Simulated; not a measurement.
# InHOBr2: results and run times by method

InHOBr2 (SMILES [OH][In]([Br])[Br]) has 5 atoms, and is taken here as neutral and with spin multiplicity 1. A run at the CCSD(T)/def2-TZVPP level (191 basis functions) took 2.4 min, on 4 threads of an Arm Neoverse V1.

Neighbour distances: In–Br 2.43 to 2.45 Å, In–O 1.96 Å, O–H 0.96 Å. Single points, run with an electronic-structure code. Settings: core potential. Hardware for each run: 4 threads of an Arm Neoverse V1.

| Method | Basis | Energy (hartree) | Correlation energy (hartree) | HOMO–LUMO gap (eV) | Dipole (D) | Wall time | Notes |
| --- | --- | --- | --- | --- | --- | --- | --- |
| BLYP-D4 | def2-TZVPP (191 functions) | −5414.44462 | – | 3.79 | – | 2.1 s |  |
| revPBE-D4 | def2-TZVPP (191 functions) | −5414.02996 | – | 3.99 | – | 2.0 s |  |
| B97M-V | def2-TZVPP (191 functions) | −5413.49198 | – | 4.51 | – | 10 s |  |
| r²SCAN-D4 | def2-TZVPP (191 functions) | −5414.44823 | – | 4.46 | 1.17 | 5.0 s | also forces |
| HSE06-D4 | def2-TZVPP (191 functions) | −5413.77362 | – | 5.30 | – | 3.7 s |  |
| LC-ωPBE | def2-TZVPP (191 functions) | −5413.71287 | – | 10.98 | – | 2.5 s |  |
| PBE0-D4 | def2-TZVPP (191 functions) | −5413.76908 | – | 6.07 | – | 3.4 s |  |
| PBE-QIDH | def2-TZVPP (191 functions) | −5412.93493 | – | – | – | 6.0 s | 23 frozen orbitals |
| MP2 | def2-QZVPP (347 functions) | −5411.67817 | −1.90861 | – | – | 16 s | 23 frozen orbitals |
| RPA@PBE | def2-TZVPP (191 functions) | −5411.14230 | −1.54649 | – | – | 4.9 s | 23 frozen orbitals |
| CCSD(T) | def2-TZVPP (191 functions) | −5410.76579 | −1.10016 | – | – | 2.4 min | 23 frozen orbitals |

At the same numerical settings on the same kind of machine, PBE-QIDH/def2-TZVPP took about 2.8 times as long as BLYP-D4/def2-TZVPP, RPA@PBE/def2-TZVPP about 2.3 times and CCSD(T)/def2-TZVPP about 68 times. No ratio to BLYP-D4/def2-TZVPP is drawn for r²SCAN-D4/def2-TZVPP or MP2/def2-QZVPP, since the runs differ in settings.

The CCSD(T)/def2-TZVPP run was launched with `dft run in.yaml --threads 4 --pin off --events-out ev --progress --plain --max-ram 10444MiB`.

Times are wall-clock times, each measured once on a shared host, where other jobs can slow it. The program was a development build of December 2026, and later builds may differ in speed. Unless noted, its times include a search for a lower state from other starts. The results hold for the settings shown, and need not be converged.
